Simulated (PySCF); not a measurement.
# How long does B3LYP take for C13H8F4N2?

C13H8F4N2 (SMILES Fc1cc(F)cc(N=CNc2cc(F)cc(F)c2)c1) has 27 atoms, and is taken here as neutral and with spin multiplicity 1. An NMR calculation at the B3LYP/pcSseg-1 level (363 basis functions) finished in 3.3 min in PySCF, on 1 thread of an AMD EPYC 9R14 (Zen 4). Every run below took under ten minutes.

Neighbour distances include: C–F 1.34 to 1.35 Å, C–N 1.26 to 1.39 Å, C–C 1.38 to 1.40 Å, N–H 1.01 Å. NMR calculations, run with PySCF 2.14.0 (with in-house routines). Settings: pcSseg-1 (363 functions); density fitting. Each run used 1 thread of an AMD EPYC 9R14 (Zen 4).

| Method | Mean C shielding (ppm) | Mean H shielding (ppm) | HOMO–LUMO gap (eV) | Wall time |
| --- | --- | --- | --- | --- |
| PBE | 48.5 | 24.85 | 3.72 | 6.5 min |
| B3LYP | 44.3 | 24.96 | 5.32 | 3.3 min |
| PBE0 | 50.3 | 24.74 | 5.73 | 3.3 min |

No ratio to PBE is drawn for B3LYP or PBE0, because of possibly different loads on the hosts. A busy host probably lengthened the runs of PBE, B3LYP and PBE0.

Each time is the wall time of a single run on a host shared with other jobs, which makes it rough. Results belong to these settings; their convergence is not shown here.
